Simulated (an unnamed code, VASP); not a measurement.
# TbNi2B2C at 2 levels of theory: results, times and hardware

The system is a crystal of composition TbNi2B2C. A run at the r²SCAN level (6 atoms, 12×12×12 k mesh) took 3.0 min in the unnamed code, on 4 threads of an Arm Neoverse V2.

Cell: 6 atoms, space group I4/mmm, edges of 5.750 Å, angles of 143.8°, 143.8° and 52.1°, 10.97 Å³ per atom. Single point with forces, stress and fields on a grid, run with VASP 6.6.1. Settings: plane waves to 600 eV with PAW (B, C, Ni, Tb); a 10×10×10 k mesh; no spin polarisation; PBE+U (U = 6 eV on Tb) with 1 MPI rank on an AMD EPYC 9R14 (Zen 4). Result: no gap, pressure 0.2 GPa, largest force 0.006 eV/Å.

Another cell: 6 atoms, space group I4/mmm, edges of 5.743 Å, angles of 144.2°, 144.2° and 51.5°, 10.75 Å³ per atom. Single point with forces and stress, run with the unnamed code. Settings: plane waves to 500 eV with PAW; a 12×12×12 k mesh; no spin polarisation. r²SCAN took 3.0 min on 4 threads of an Arm Neoverse V2. Result: no gap, pressure 0.3 GPa, largest force 0.167 eV/Å.

The r²SCAN run was launched with `dft run input.yaml --threads 4 --pin off --max-ram 7168MiB --backend cpu --events-out ev --progress --plain --runs-dir out`.

Each time is the wall time of a single run on a shared host, where other jobs can slow it. The unnamed code was a development build of December 2026, and later builds may differ in speed. The results hold for the settings shown, and need not be converged.
